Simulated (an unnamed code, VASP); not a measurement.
# Sb2O5 at 5 levels of theory: results, times and hardware

The system is a crystal of composition Sb2O5. A run at the HSE06 level (14 atoms, 2×2×2 k mesh) needed 6.5 min in VASP, on one NVIDIA H100 GPU and 1 MPI rank on an AMD EPYC 7R13 (Zen 3).

Starting cell: 14 atoms, space group C2/c, edges of 6.760, 6.760 and 5.425 Å, angles of 103°, 103° and 41.4°, 11.37 Å³ per atom. Relaxations of cell and atoms, run with the unnamed code. Settings: a 2×2×2 k mesh; no spin polarisation. Hardware for each run: 4 threads of an Intel Xeon Platinum 8375C (Ice Lake).

| Method | Basis | Relaxed volume (Å³/atom) | Gap (eV) |
| --- | --- | --- | --- |
| LDA | PAW (an earlier set), 420 eV | 11.29 | 0.92 |
| PBE | PAW (an earlier set), 420 eV | 12.12 | 0.59 |
| r²SCAN | PAW (an earlier set), 500 eV | 11.53 | 1.44 |

No ratio to PBE is drawn for r²SCAN, since the runs differ in settings.

Another cell: 14 atoms, space group C2/c, edges of 6.787, 6.787 and 5.437 Å, angles of 102.8°, 102.8° and 41.5°, 11.53 Å³ per atom. Single points with forces, stress and fields on a grid, run with VASP 6.6.1. Settings: a 2×2×2 k mesh.

| Method | Basis | Gap (eV) | Pressure (GPa) | Largest force (eV/Å) | Wall time | Hardware | Notes |
| --- | --- | --- | --- | --- | --- | --- | --- |
| r²SCAN+SOC | PAW (O, Sb), 660 eV | – | 0.2 | 0.134 | 27 min | 1 MPI rank, Intel Xeon Platinum 8488C (Sapphire Rapids) | noncollinear spin; also populations |
| HSE06 | PAW (O, Sb), 520 eV | 2.28 | −2.8 | 0.178 | 6.5 min | 1 × NVIDIA H100 + 1 MPI rank, AMD EPYC 7R13 (Zen 3) | PRECFOCK = Fast; no spin polarisation |

No ratio is drawn from the two times, since the runs differ in hardware and settings. The times of r²SCAN+SOC and HSE06 include a first step with PBE, which took 5.9 min and 50 s. A busy host probably lengthened the run of HSE06.

Each step of the HSE06 run was launched with `mpirun -np 1 vasp_std > vasp.out`.

Each time is the wall time of a single run on a host shared with other jobs, which makes it rough. Other jobs may have used the GPU too. Gaps are read on the k mesh, which can miss the band edges. The 2×2×2 mesh is coarse, and a denser one would cost more. The results hold for the settings shown, and need not be converged.
